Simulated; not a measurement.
# What PBE and CCSD(T) cost for CuN2

CuN2 has 3 atoms, and is taken here with a charge of +1 and with spin multiplicity 5, which need not be its ground state. A run at the CCSD(T)/def2-SVP level (59 basis functions) took 97 s, on 1 thread of an AMD EPYC 7R13 (Zen 3). Every run below took under five minutes.

Neighbour distances: Cu–N 2.17 Å, N–N 1.09 Å. Single points, run with an electronic-structure code. Settings: def2-SVP (59 functions); unrestricted. Each one ran with 1 thread of an AMD EPYC 7R13 (Zen 3).

| Method | Energy (hartree) | Correlation energy (hartree) | Wall time | Notes |
| --- | --- | --- | --- | --- |
| PBE | −1748.64823 | – | 32 s |  |
| B97M-V | −1748.65797 | – | 2.0 min |  |
| r²SCAN | −1748.95249 | – | 95 s | also forces |
| HF | −1747.03364 | – | 8.5 s |  |
| B3LYP | −1749.06729 | – | 26 s |  |
| PBE0 | −1748.66329 | – | 22 s | also forces |
| ωB97M-V | −1748.89996 | – | 90 s | also forces |
| B2PLYP | −1748.58771 | – | 42 s | 11 frozen orbitals |
| RPA@PBE | −1747.68663 | −0.92995 | 31 s | 11 frozen orbitals |
| CCSD(T) | −1747.48441 | −0.45077 | 97 s | 11 frozen orbitals; also forces |

No ratio to PBE is drawn for the higher levels, because of different settings or searches for a lower state.

The CCSD(T) run was launched with `dft run in.yaml --threads 1 --pin off --events-out ev --progress --plain --max-ram 4096MiB --backend cpu`.

Times are wall-clock times, each measured once on a host shared with other jobs, which makes it rough. The program was a development build of December 2026, and later builds may differ in speed. Unless noted, its times include a search for a lower state from other starts. Results belong to these settings; their convergence is not shown here.
